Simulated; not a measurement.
# The cost of calculations on BSiN2H3

BSiN2H3 (SMILES [H][Si-]=[NH+][B-]#[NH+]) has 7 atoms, and is taken here as neutral and with spin multiplicity 1. A run at the r²SCAN-D4/def2-SVP level (75 basis functions) finished in 5.1 s, on 1 thread of an Intel Xeon at 2.5 GHz (Skylake/Cascade Lake). Every run below took under ten seconds.

Neighbour distances: Si–N 1.73 Å, B–N 1.25 to 1.39 Å, Si–H 1.50 Å, N–H 0.99 to 1.01 Å. Single points, run with an electronic-structure code. Hardware for each run: 1 thread of an Intel Xeon at 2.5 GHz (Skylake/Cascade Lake).

| Method | Basis | Energy (hartree) | Wall time | Notes |
| --- | --- | --- | --- | --- |
| r²SCAN-D4 | def2-SVP (75 functions) | −425.36174 | 5.1 s | no search from other starts |
| HF | STO-3G (27 functions) | −419.19725 | 0.96 s |  |

No ratio is drawn from the two times, since the runs differ in settings. A busy host probably lengthened the run of r²SCAN-D4/def2-SVP.

The r²SCAN-D4/def2-SVP run was launched with `dft run input.yaml --threads 1 --pin off --max-ram 2610MiB --events-out events.jsonl --progress --plain --runs-dir runs`.

Times are wall-clock times, each measured once on a host shared with other jobs, which makes it rough. The times of the program are those of a development build of December 2026. Unless noted, its times include a search for a lower state from other starts. Results belong to these settings; their convergence is not shown here.
